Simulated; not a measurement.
# What PBE and CCSD(T) cost for Be10

Be10 has 10 atoms, and is taken here as neutral and with spin multiplicity 1. A run at the CCSD(T)/def2-TZVPP level (190 basis functions) finished in 3.8 min, on 4 threads of an Arm Neoverse N1, building on an earlier run.

Neighbour distances: Be–Be 2.07 to 2.23 Å. Single points, computed with an electronic-structure code. Settings: no search from other starts. Each run used 4 threads of an Arm Neoverse N1.

| Method | Basis | Energy (hartree) | Correlation energy (hartree) | HOMO–LUMO gap (eV) | Wall time | Notes |
| --- | --- | --- | --- | --- | --- | --- |
| PBE | def2-TZVP (190 functions) | −147.06856 | – | 1.25 | 3.9 s | started from an earlier run |
| B97M-V | def2-TZVP (190 functions) | −147.62101 | – | 1.25 | 18 s | started from an earlier run |
| r²SCAN | def2-TZVP (190 functions) | −147.27263 | – | 1.39 | 8.5 s | started from an earlier run |
| HF | 6-31G (90 functions) | −146.04936 | – | 5.33 | 1.2 s |  |
| B3LYP | def2-TZVP (190 functions) | −147.36193 | – | 2.05 | 5.5 s | started from an earlier run |
| HSE06 | def2-TZVP (190 functions) | −147.09216 | – | 1.65 | 5.0 s | started from an earlier run |
| r²SCAN0 | def2-TZVP (190 functions) | −147.25363 | – | 2.47 | 8.5 s | started from an earlier run |
| B2PLYP | def2-TZVP (190 functions) | −147.21669 | – | – | 13 s | no frozen orbitals; started from an earlier run |
| MP2 | def2-TZVP (190 functions) | −146.96827 | −0.85757 | – | 6.0 s | no frozen orbitals; started from an earlier run |
| RPA@PBE | def2-TZVP (190 functions) | −147.53150 | −1.46296 | – | 8.5 s | no frozen orbitals; started from an earlier run |
| CCSD(T) | def2-TZVPP (190 functions) | −147.03589 | −0.92519 | – | 3.8 min | no frozen orbitals; started from an earlier run |

No ratio to PBE/def2-TZVP is drawn for the higher levels, because of different settings or a start from an earlier run.

The CCSD(T)/def2-TZVPP run was launched with `dft run in.yaml --threads 4 --pin off --events-out ev --progress --plain --max-ram 3916MiB`.

Times are wall-clock times, each measured once on a host shared with other jobs, which makes it rough. The times of the program are those of a development build of December 2026. The results hold for the settings shown, and need not be converged.
